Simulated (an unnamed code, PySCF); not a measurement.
# The cost of calculations on C5H8ClNO

C5H8ClNO (SMILES CC(Cl)=C(C)C(N)=O) has 16 atoms, and is taken here as neutral and with spin multiplicity 1. A run at the CCSD(T)/def2-SVP level (156 basis functions) finished in 52 s in the unnamed code, on 4 threads of an Arm Neoverse V1.

Neighbour distances include: C–Cl 1.75 Å, C–O 1.22 Å, C–N 1.36 Å, C–C 1.35 to 1.51 Å. Single points, computed with the unnamed code. Each one ran with 4 threads of an Arm Neoverse V1.
- MP2 (def2-TZVPP, 371 functions; 12 frozen orbitals): 14 s; energy −784.40440 hartree, correlation energy −1.45675 hartree
- CCSD(T) (def2-SVP, 156 functions; 12 frozen orbitals): 52 s; energy −783.69107 hartree, correlation energy −1.26883 hartree

No cost ratio is given, since the runs differ in settings.

Another geometry was used too. Neighbour distances include: C–Cl 1.74 Å, C–O 1.21 Å, C–N 1.36 Å, C–C 1.34 to 1.50 Å. NMR calculation, run with PySCF 2.14.0 (with in-house routines). Settings: pcSseg-1 (183 functions); density fitting; BHandHLYP. Result: mean C shielding 83.4 ppm, mean H shielding 28.84 ppm, HOMO–LUMO gap 8.43 eV.

Neighbour distances include: C–Cl 1.74 Å, C–O 1.21 Å, C–N 1.36 Å, C–C 1.34 to 1.50 Å. Single point, computed with the unnamed code. Settings: def2-SVP (156 functions); no search from other starts. r²SCAN-D4 took 2.3 s on 4 threads of an Arm Neoverse V1. Result: energy −784.93826 hartree.

The CCSD(T)/def2-SVP run was launched with `dft run input.yaml --threads 4 --pin off --max-ram 7830MiB --events-out events.jsonl --progress --plain --runs-dir runs`.

Each time is the wall time of a single run on a host shared with other jobs, which makes it rough. The unnamed code was a development build of December 2026, and later builds may differ in speed. Unless noted, its times include a search for a lower state from other starts. The results hold for the settings shown, and need not be converged.
